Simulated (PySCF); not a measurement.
# CAuO2: results and run times by method

CAuO2 has 4 atoms, and is taken here with a charge of +1 and with spin multiplicity 1. A run at the B3LYP-D3(BJ)/def2-TZVP level (133 basis functions) took 2.5 s in PySCF, on 1 thread of an Arm Neoverse V2. Every run below took under ten seconds.

Neighbour distances: Au–O 2.20 Å, C–O 1.14 to 1.18 Å. Single points, computed with PySCF 2.14.0 (with in-house routines). Settings: def2-TZVP (133 functions); density fitting; core potential. Each one ran with 1 thread of an Arm Neoverse V2.
- BLYP-D3(BJ): 5.3 s; energy −324.03770 hartree, HOMO–LUMO gap 2.23 eV
- TPSS-D3(BJ): 7.5 s; energy −324.05969 hartree, HOMO–LUMO gap 2.50 eV
- HF: 0.84 s; energy −322.23717 hartree, HOMO–LUMO gap 12.85 eV
- B3LYP-D3(BJ): 2.5 s; energy −324.11846 hartree, HOMO–LUMO gap 4.40 eV
- CAM-B3LYP-D3(BJ): 3.1 s; energy −323.95826 hartree, HOMO–LUMO gap 7.61 eV
- PBE0-D3(BJ): 2.4 s; energy −323.86169 hartree, HOMO–LUMO gap 5.07 eV

At the same numerical settings on the same kind of machine, CAM-B3LYP-D3(BJ) took about 0.59 times as long as BLYP-D3(BJ). A ratio under one can come from fewer iterations or a quieter host. No ratio to BLYP-D3(BJ) is drawn for TPSS-D3(BJ), B3LYP-D3(BJ) or PBE0-D3(BJ), because of different settings or a very short run.

Each time is the wall time of a single run on a host shared with other jobs, which makes it rough. The results hold for the settings shown, and need not be converged.
